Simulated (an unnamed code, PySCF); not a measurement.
# C5H11BO at 4 levels of theory: results, times and hardware

C5H11BO (SMILES CBOCC1CC1) has 18 atoms, and is taken here as neutral and with spin multiplicity 1. A run at the CCSD(T)/def2-SVP level (153 basis functions) finished in 48 s in the unnamed code, on 4 threads of an Arm Neoverse V1.

Neighbour distances include: C–O 1.42 Å, B–O 1.35 Å, C–C 1.51 Å, B–C 1.57 Å. Single points, computed with the unnamed code. Hardware for each run: 4 threads of an Arm Neoverse V1.
- MP2 (def2-TZVPP, 371 functions; 7 frozen orbitals): 11 s; energy −296.60744 hartree, correlation energy −1.18884 hartree
- CCSD(T) (def2-SVP, 153 functions; 7 frozen orbitals): 48 s; energy −296.16614 hartree, correlation energy −1.07480 hartree

No cost ratio is given, since the runs differ in settings.

Another geometry was used too. Neighbour distances include: C–O 1.41 Å, B–O 1.33 Å, C–C 1.50 to 1.51 Å, B–C 1.60 Å. NMR calculation with field gradients, computed with PySCF 2.14.0 (with in-house routines). Settings: pcSseg-1 (174 functions); density fitting; PBE0. Result: mean C shielding 166.0 ppm, mean H shielding 30.18 ppm, HOMO–LUMO gap 8.41 eV.

Neighbour distances include: C–O 1.41 Å, B–O 1.33 Å, C–C 1.50 to 1.51 Å, B–C 1.60 Å. Single point, run with the unnamed code. Settings: def2-SVP (153 functions); no search from other starts. r²SCAN-D4 took 2.0 s on 4 threads of an Arm Neoverse V1. Result: energy −296.83634 hartree.

The CCSD(T)/def2-SVP run was launched with `dft run input.yaml --threads 4 --pin off --max-ram 7830MiB --events-out events.jsonl --progress --plain --runs-dir runs`.

Times are wall-clock times, each measured once on a shared host, where other jobs can slow it. The unnamed code was a development build of December 2026, and later builds may differ in speed. Unless noted, its times include a search for a lower state from other starts. Results belong to these settings; their convergence is not shown here.
